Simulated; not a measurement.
# CFSi: results and run times by method

CFSi has 3 atoms, and is taken here with a charge of +1 and with spin multiplicity 5, which need not be its ground state. A run at the CCSD(T)/def2-QZVPP level (184 basis functions) took 35 s, on 4 threads of an Arm Neoverse V2.

Neighbour distances: Si–C 1.90 Å, C–F 1.30 Å. Single points, computed with an electronic-structure code.

| Method | Basis | Energy (hartree) | Correlation energy (hartree) | Wall time | Hardware | Notes |
| --- | --- | --- | --- | --- | --- | --- |
| PBE | cc-pVDZ (46 functions) | −426.56164 | – | 2.0 s | 1 thread, Arm Neoverse V1 | unrestricted |
| r²SCAN | cc-pVDZ (46 functions) | −426.76525 | – | 5.0 s | 1 thread, Arm Neoverse V1 | unrestricted |
| HF | cc-pVDZ (46 functions) | −425.72573 | – | 0.72 s | 1 thread, Arm Neoverse V1 | unrestricted |
| B3LYP | cc-pVDZ (46 functions) | −426.85343 | – | 1.5 s | 1 thread, Arm Neoverse V1 | unrestricted |
| PBE0 | cc-pVDZ (46 functions) | −426.58270 | – | 1.6 s | 1 thread, Arm Neoverse V1 | unrestricted |
| ωB97M-V | cc-pVDZ (46 functions) | −426.78045 | – | 7.5 s | 1 thread, Arm Neoverse V1 | unrestricted |
| B2PLYP | cc-pVDZ (46 functions) | −426.60763 | – | 3.3 s | 1 thread, Arm Neoverse V1 | 7 frozen orbitals; unrestricted |
| MP2 | cc-pVDZ (46 functions) | −426.03452 | −0.31290 | 2.4 s | 1 thread, Arm Neoverse V1 | 7 frozen orbitals; restricted open-shell |
| RPA@PBE | cc-pVDZ (46 functions) | −426.21614 | −0.52950 | 3.5 s | 1 thread, Arm Neoverse V1 | 7 frozen orbitals; unrestricted |
| SC-NEVPT2(4,7) | cc-pVDZ (46 functions) | −426.03819 | – | 4.2 s | 1 thread, Arm Neoverse V1 | frozen core; restricted open-shell; also forces |
| CCSD(T) | cc-pVDZ (46 functions) | −426.06814 | −0.34241 | 4.1 s | 1 thread, Arm Neoverse V1 | 7 frozen orbitals; unrestricted |
| CCSD(T) | def2-TZVPP (104 functions) | −426.21560 | −0.43029 | 12 s | 1 × NVIDIA H100 + 2 threads, AMD EPYC 7R13 (Zen 3) | 7 frozen orbitals; unrestricted |
| CCSD(T) | def2-QZVPP (184 functions) | −426.26236 | −0.46288 | 35 s | 4 threads, Arm Neoverse V2 | 7 frozen orbitals; unrestricted |
| CCSDT | 6-31G (31 functions) | −425.86687 | −0.22892 | 27 s | 1 thread, Arm Neoverse V1 | no frozen orbitals; unrestricted |
| CCSDT(Q) | cc-pVDZ (46 functions) | −426.07073 | −0.34499 | 45 s | 1 thread, Arm Neoverse V1 | 7 frozen orbitals; unrestricted |

No ratio to PBE/cc-pVDZ is drawn for the higher levels, because of different hardware or settings or searches for a lower state. CCSDT(Q)/cc-pVDZ lies 2.59 millihartree below CCSD(T)/cc-pVDZ.

The CCSD(T)/def2-QZVPP run was launched with `dft run in.yaml --threads 4 --pin off --events-out ev --progress --plain --max-ram 9574MiB`.

Times are wall-clock times, each measured once on a host shared with other jobs, which makes it rough. Other jobs may have used the GPU too. The program was a development build of December 2026, and later builds may differ in speed. Unless noted, its times include a search for a lower state from other starts. The results hold for the settings shown, and need not be converged.
